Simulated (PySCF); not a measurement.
# C7H11F at 2 levels of theory: results, times and hardware

C7H11F (SMILES FC12CCCCC1C2) has 19 atoms, and is taken here as neutral and with spin multiplicity 1. An NMR calculation at the PBE0/pcSseg-1 level (191 basis functions) finished in 28 s in PySCF, on 1 thread of an Arm Neoverse V1.

Neighbour distances: C–F 1.38 Å, C–C 1.50 to 1.53 Å, C–H 1.08 to 1.09 Å. NMR calculations, run with PySCF 2.14.0 (with in-house routines). Settings: density fitting. Each run used 1 thread of an Arm Neoverse V1.
- PBE0 (pcSseg-1, 191 functions; also field gradients): 28 s; mean C shielding 154.2 ppm, mean H shielding 30.31 ppm, HOMO–LUMO gap 8.96 eV
- mPW1PW91 (3-21G, 94 functions): 20 s; mean C shielding 180.1 ppm, mean H shielding 31.77 ppm, HOMO–LUMO gap 10.15 eV

No ratio is drawn from the two times, since the runs differ in settings.

Times are wall-clock times, each measured once on a shared host, where other jobs can slow it. Results belong to these settings; their convergence is not shown here.
